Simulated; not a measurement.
# What PBE and r²SCAN cost for AuBr

The system is a crystal of composition AuBr. A run at the r²SCAN level (4 atoms, 8×8×4 k mesh) took 16 s, on 1 thread of an Intel Xeon Platinum 8488C (Sapphire Rapids), building on an earlier run. Every run below took under a minute.

Cell: 4 atoms, space group Cmme, edges of 4.182, 4.182 and 6.323 Å, angles of 90°, 90° and 91.6°, 27.64 Å³ per atom. Single points, run with an electronic-structure code. Settings: an 8×8×4 k mesh; no spin polarisation. Each one ran with 1 thread of an Intel Xeon Platinum 8488C (Sapphire Rapids).

| Method | Basis | Gap (eV) | Pressure (GPa) | Largest force (eV/Å) | Wall time | Notes |
| --- | --- | --- | --- | --- | --- | --- |
| LDA | PAW, 420 eV | 1.16 | −3.6 | 0.624 | 57 s | also forces, stress, bands on a path, DOS, Bader charges and populations |
| PBE-D3(BJ) | PAW, 420 eV | 1.33 | – | – | 8.2 s | started from an earlier run; also analysis of states |
| r²SCAN | PAW, 500 eV | 1.65 | – | – | 16 s | started from an earlier run; also analysis of states |

No ratio to PBE-D3(BJ) is drawn for r²SCAN, since the runs differ in settings. The forces show that the atoms are well away from equilibrium.

The r²SCAN run was launched with `dft run input.yaml --threads 1 --pin off --max-ram 2560MiB --backend cpu --events-out ev --progress --plain --runs-dir out`.

Times are wall-clock times, each measured once on a host shared with other jobs, which makes it rough. The times of the program are those of a development build of December 2026. Gaps are read on the k mesh, which can miss the band edges. Results belong to these settings; their convergence is not shown here.
